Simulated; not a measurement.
# C5H5ClN2O: results and run times by method

C5H5ClN2O (SMILES Cn1ncc(C=O)c1Cl) has 14 atoms, and is taken here as neutral and with spin multiplicity 1. A run at the r²SCAN-D4/def2-SVP level (155 basis functions) needed 3.3 s, on 4 threads of an Arm Neoverse V1. Every run below took under ten seconds.

Neighbour distances include: C–Cl 1.70 Å, C–O 1.20 Å, N–N 1.33 Å, C–N 1.31 to 1.43 Å. Single points, run with an electronic-structure code. Each one ran with 4 threads of an Arm Neoverse V1.

| Method | Basis | Energy (hartree) | Wall time | Notes |
| --- | --- | --- | --- | --- |
| r²SCAN-D4 | def2-SVP (155 functions) | −837.78165 | 3.3 s | no search from other starts |
| HF | STO-3G (54 functions) | −825.77641 | 0.33 s |  |

No cost ratio is given, since the runs differ in settings.

The r²SCAN-D4/def2-SVP run was launched with `dft run input.yaml --threads 4 --pin off --max-ram 7830MiB --events-out events.jsonl --progress --plain --runs-dir runs`.

Times are wall-clock times, each measured once on a host shared with other jobs, which makes it rough. The times of the program are those of a development build of December 2026. Unless noted, its times include a search for a lower state from other starts. The results hold for the settings shown, and need not be converged.
